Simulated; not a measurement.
# What PBE and r²SCAN cost for CaFe2As2

The system is a periodic cell of composition CaFe2As2. A relaxation of cell and atoms at the r²SCAN level (5 atoms, 10×10×10 k mesh) took 7.2 min, on 2 threads of an Arm Neoverse V2. Every run below took under ten minutes.

Starting cell: 5 atoms, edges of 6.509, 6.508 and 3.883 Å, angles of 72.7°, 72.6° and 34.7°, 17.80 Å³ per atom. Relaxations of cell and atoms, run with an electronic-structure code.
- PBE (plane waves to 420 eV with PAW; 12×12×12 mesh; no spin polarisation): 2.7 min on 2 threads of an Intel Xeon 6975P-C (Granite Rapids); relaxed volume 16.51 Å³/atom, no gap
- r²SCAN (plane waves to 500 eV with PAW; 10×10×10 mesh; spin-polarised; also populations): 7.2 min on 2 threads of an Arm Neoverse V2; relaxed volume 17.77 Å³/atom, no gap, net moment 5.70 μB

No ratio is drawn from the two times, since the runs differ in hardware and settings.

The r²SCAN run was launched with `dft run input.yaml --threads 2 --pin off --max-ram 5120MiB --backend cpu --events-out ev --progress --plain --runs-dir out`.

Each time is the wall time of a single run on a shared host, where other jobs can slow it. The times of the program are those of a development build of December 2026. With spin, its times can include a search for a lower state. Some runs may not have reached the lowest state. The results hold for the settings shown, and need not be converged.
